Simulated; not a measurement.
# What r²SCAN and CCSD(T) cost for CH2AlBrSi

CH2AlBrSi has 6 atoms, and is taken here as neutral and with spin multiplicity 1. A run at the CCSD(T)/def2-TZVP level (165 basis functions) finished in 50 s, on 2 threads of an Arm Neoverse V1. Every run below took under a minute.

Neighbour distances include: Al–Br 2.32 Å, Al–Si 2.89 Å, Si–C 1.73 Å, Al–C 1.89 Å. Single points, computed with an electronic-structure code. Hardware for each run: 2 threads of an Arm Neoverse V1.

| Method | Basis | Energy (hartree) | Correlation energy (hartree) | HOMO–LUMO gap (eV) | Dipole (D) | Wall time | Notes |
| --- | --- | --- | --- | --- | --- | --- | --- |
| PBE0 | def2-TZVPD (198 functions) | −3144.83938 | – | 4.94 | 1.30 | 9.3 s | also forces |
| CCSD(T) | def2-TZVP (165 functions) | −3142.99471 | −0.65688 | – | – | 50 s | 20 frozen orbitals |

No ratio is drawn from the two times, since the runs differ in settings.

Another geometry was used too. Neighbour distances include: Al–Br 2.28 Å, Al–Si 2.84 Å, Si–C 1.77 Å, Al–C 1.94 Å. Single point, run with an electronic-structure code. Settings: def2-SVP (92 functions); no search from other starts. r²SCAN-D4 took 1.7 s on 2 threads of an Arm Neoverse V1. Result: energy −3144.79035 hartree.

The CCSD(T)/def2-TZVP run was launched with `dft run input.yaml --threads 2 --pin off --max-ram 4350MiB --events-out events.jsonl --progress --plain --runs-dir runs`.

Times are wall-clock times, each measured once on a shared host, where other jobs can slow it. The times of the program are those of a development build of December 2026. Unless noted, its times include a search for a lower state from other starts. Results belong to these settings; their convergence is not shown here.
